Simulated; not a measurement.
# Timings for C7H12: HF and r²SCAN

C7H12 (SMILES C1CC(C2CC2)C1) has 19 atoms, and is taken here as neutral and with spin multiplicity 1. A run at the r²SCAN-D4/def2-SVP level (158 basis functions) finished in 2.3 s, on 4 threads of an Arm Neoverse V1. Every run below took under ten seconds.

Neighbour distances: C–C 1.50 to 1.54 Å, C–H 1.08 to 1.09 Å. Single points, run with an electronic-structure code. Hardware for each run: 4 threads of an Arm Neoverse V1.

| Method | Basis | Energy (hartree) | Wall time | Notes |
| --- | --- | --- | --- | --- |
| r²SCAN-D4 | def2-SVP (158 functions) | −273.53836 | 2.3 s | no search from other starts |
| HF | STO-3G (47 functions) | −268.79802 | 0.22 s |  |

No ratio is drawn from the two times, since the runs differ in settings.

The r²SCAN-D4/def2-SVP run was launched with `dft run input.yaml --threads 4 --pin off --max-ram 8700MiB --events-out events.jsonl --progress --plain --runs-dir runs`.

Each time is the wall time of a single run on a shared host, where other jobs can slow it. The program was a development build of December 2026, and later builds may differ in speed. Unless noted, its times include a search for a lower state from other starts. The results hold for the settings shown, and need not be converged.
